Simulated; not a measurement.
# BSiNH4F3 at 2 levels of theory: results, times and hardware

BSiNH4F3 (SMILES [NH3+][BH-](F)[Si+](F)F) has 10 atoms, and is taken here with a charge of +1 and with spin multiplicity 1. A run at the r²SCAN-D4/def2-SVP level (108 basis functions) needed 1.9 s, on 2 threads of an Intel Xeon Platinum 8375C (Ice Lake). Every run below took under ten seconds.

Neighbour distances include: Si–F 1.57 to 1.58 Å, B–Si 2.02 Å, B–F 1.38 Å, B–N 1.62 Å. Single points, run with an electronic-structure code. Each run used 2 threads of an Intel Xeon Platinum 8375C (Ice Lake).

| Method | Basis | Energy (hartree) | HOMO–LUMO gap (eV) | Wall time | Notes |
| --- | --- | --- | --- | --- | --- |
| r²SCAN-D4 | def2-SVP (108 functions) | −670.33376 | 4.39 | 1.9 s | no search from other starts |
| HF | STO-3G (38 functions) | −660.09453 | – | 0.32 s |  |

No ratio is drawn from the two times, since the runs differ in settings.

The r²SCAN-D4/def2-SVP run was launched with `dft run input.yaml --threads 2 --pin off --max-ram 4350MiB --events-out events.jsonl --progress --plain --runs-dir runs`.

Times are wall-clock times, each measured once on a host shared with other jobs, which makes it rough. The program was a development build of December 2026, and later builds may differ in speed. Unless noted, its times include a search for a lower state from other starts. Results belong to these settings; their convergence is not shown here.
